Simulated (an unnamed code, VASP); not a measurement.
Timings for HfTeSe: PBE, HSE06 and more

The system is a slab of composition HfTeSe. A run at the HSE06 level (3 atoms, 6×6×1 k mesh) needed 2.5 min in the unnamed code, on 4 threads of an Arm Neoverse V1.

Cell: 3 atoms, edges of 3.795, 3.795 and 31.622 Å, angles of 90°, 90° and 120°. Single points with forces and stress, run with the unnamed code. Settings: no spin polarisation.

Method  Basis        k mesh   Gap (eV)  Largest force (eV/Å)  Wall time  Hardware                                            Notes
PBE     PAW, 420 eV  12×12×1  0.36      0.273                 17 s       2 threads, Arm Neoverse V2                          also bands on a path
PBEsol  PAW, 420 eV  6×6×1    0.31      0.162                 4.4 s      4 threads, Arm Neoverse V1                          also fields on a grid
r²SCAN  PAW, 500 eV  12×12×1  0.63      0.001                 7.6 s      4 threads, AMD EPYC 9R45 (Zen 5)                    also bands on a path
HF      PAW, 420 eV  6×6×1    5.81      0.656                 2.7 min    4 threads, AMD EPYC 9R45 (Zen 5)                    also bands on a path
HSE06   PAW, 420 eV  6×6×1    0.89      0.123                 2.5 min    4 threads, Arm Neoverse V1                          also fields on a grid
HSE06   PAW, 420 eV  6×6×1    0.89      0.123                 48 s       1 × NVIDIA H100 + 2 threads, AMD EPYC 7R13 (Zen 3)  also bands on a path
PBE0    PAW, 420 eV  6×6×1    1.55      0.141                 1.9 min    4 threads, AMD EPYC 9R45 (Zen 5)                    also bands on a path

At the same numerical settings on the same kind of machine, HSE06 (CPU) took about 34 times as long as PBEsol. No ratio to PBEsol is drawn for r²SCAN, HSE06 (GPU) or PBE0, since the runs differ in hardware and settings. The gap is 0.58 eV wider with HSE06 (CPU) than with PBEsol.

The cell is the same as above. Single points with forces and stress, computed with VASP 6.6.1. Settings: a 6×6×1 k mesh; no spin polarisation.

Method  Basis                        Gap (eV)  Largest force (eV/Å)  Hardware
PBE     PAW (Hf_pv, Se, Te), 400 eV  0.37      0.216                 1 MPI rank, Intel Xeon
r²SCAN  PAW (Hf_pv, Se, Te), 440 eV  0.63      0.061                 1 MPI rank, Intel Xeon
HSE06   PAW (Hf_pv, Se, Te), 400 eV  0.91      0.209                 1 MPI rank, Intel Xeon Platinum 8259CL (Cascade Lake)

From PBE to HSE06 the gap goes from 0.37 to 0.91 eV.

The starting cell is the same as above. Relaxation of the atoms and part of the cell, run with the unnamed code. Further output: fields on a grid. Settings: plane waves to 420 eV with PAW; a 6×6×1 k mesh; no spin polarisation. HSE06 took 4.6 min on 4 threads of an AMD EPYC 9R45 (Zen 5). Result: gap 0.92 eV.

Another structure of this composition, at the start: 3 atoms, edges of 3.852, 3.852 and 31.080 Å, angles of 90°, 90° and 120°. Relaxations of the atoms and part of the cell, run with the unnamed code. Settings: a 12×12×1 k mesh; no spin polarisation. Each one ran with 4 threads of an Intel Xeon 6975P-C (Granite Rapids).

Method  Basis        Gap (eV)  Wall time  Notes
PBEsol  PAW, 420 eV  none      25 s       also fields on a grid
r²SCAN  PAW, 500 eV  0.31      50 s

No ratio is drawn from the two times, since the runs differ in settings.

The HSE06 (unnamed code, single point, CPU) run was launched with:
    dft run input.yaml --threads 4 --pin off --max-ram 4608MiB --backend cpu --events-out ev --progress --plain --runs-dir out

Times are wall-clock times, each measured once on a shared host, where other jobs can slow it. Other jobs may have used the GPU too. The unnamed code was a development build of December 2026, and later builds may differ in speed. Gaps lie between the cell's highest filled and lowest empty level on the k mesh. Results belong to these settings; their convergence is not shown here.
